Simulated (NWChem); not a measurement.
# The cost of calculations on C3H4N

C3H4N (SMILES C=[C]N=C) has 8 atoms, and is taken here as neutral and with spin multiplicity 2. A run at the PBE0/def2-SVP level (76 basis functions) finished in 39 s in NWChem, on 1 thread of an Intel Xeon 6975P-C (Granite Rapids).

Neighbour distances: C–N 1.22 to 1.30 Å, C–C 1.30 Å, C–H 1.07 to 1.08 Å. Single points with forces, run with NWChem 7.3.0. Settings: def2-SVP (76 functions); unrestricted. Each run used 1 thread of an Intel Xeon 6975P-C (Granite Rapids).
- HF: 12 s; energy −170.14441 hartree, dipole 1.30 D
- PBE0: 39 s; energy −171.02943 hartree, dipole 0.81 D

No cost ratio is given, since the runs differ in settings.

The PBE0 run was launched with `python run.py`.

Each time is the wall time of a single run on a host shared with other jobs, which makes it rough. The results hold for the settings shown, and need not be converged.
